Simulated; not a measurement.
# What PBE and CCSDT(Q) cost for HfF2

HfF2 has 3 atoms, and is taken here as neutral and with spin multiplicity 1. A run at the CCSDT(Q)/def2-SVP level (60 basis functions) finished in 88 s, on 1 thread of an Arm Neoverse V1.

Neighbour distances: Hf–F 1.87 Å. Single points, computed with an electronic-structure code. Settings: core potential.

| Method | Basis | Energy (hartree) | Correlation energy (hartree) | Wall time | Hardware | Notes |
| --- | --- | --- | --- | --- | --- | --- |
| PBE | def2-SVP (60 functions) | −247.46975 | – | 24 s | 1 thread, Arm Neoverse V1 | unrestricted |
| r²SCAN | def2-SVP (60 functions) | −247.56763 | – | 48 s | 1 thread, Arm Neoverse V1 | unrestricted |
| HF | def2-SVP (60 functions) | −246.28930 | – | 3.5 s | 1 thread, Arm Neoverse V1 | unrestricted |
| B3LYP | def2-SVP (60 functions) | −247.65265 | – | 12 s | 1 thread, Arm Neoverse V1 | unrestricted |
| HSE06 | def2-SVP (60 functions) | −247.41662 | – | 16 s | 1 thread, Arm Neoverse V1 | unrestricted |
| ωB97M-V | def2-SVP (60 functions) | −247.50634 | – | 27 s | 1 thread, Arm Neoverse V1 | unrestricted |
| B2PLYP | def2-SVP (60 functions) | −247.31687 | – | 24 s | 1 thread, Arm Neoverse V1 | 6 frozen orbitals; unrestricted |
| MP2 | def2-mTZVP (74 functions) | −246.99311 | −0.47333 | 1.9 s | 1 thread, Arm Neoverse V1 | 6 frozen orbitals; no search from other starts |
| RPA@PBE | def2-SVP (60 functions) | −246.92215 | −0.68650 | 31 s | 1 thread, Arm Neoverse V1 | 6 frozen orbitals; unrestricted |
| CCSD(T) | def2-SVP (60 functions) | −246.75512 | −0.46582 | 43 s | 1 thread, Arm Neoverse V1 | 6 frozen orbitals; unrestricted |
| CCSD(T) | def2-TZVPP (118 functions) | −247.18147 | −0.62703 | 12 s | 1 × NVIDIA H100 + 2 threads, AMD EPYC 7R13 (Zen 3) | 6 frozen orbitals; also forces |
| CCSDT(Q) | def2-SVP (60 functions) | −246.75825 | −0.47736 | 88 s | 1 thread, Arm Neoverse V1 | 6 frozen orbitals |

No ratio to PBE/def2-SVP is drawn for the higher levels, because of different hardware or settings or searches for a lower state. ⟨S²⟩ of the unrestricted determinant reaches 0.68, against 0.00 for a pure spin state. The T1 diagnostic reaches 0.066, so coupled cluster is less dependable here than usual.

The CCSDT(Q)/def2-SVP run was launched with `dft run in.yaml --threads 1 --pin off --events-out ev --progress --plain --max-ram 2393MiB`.

Each time is the wall time of a single run on a host shared with other jobs, which makes it rough. Other jobs may have used the GPU too. The program was a development build of December 2026, and later builds may differ in speed. Unless noted, its times include a search for a lower state from other starts. The results hold for the settings shown, and need not be converged.
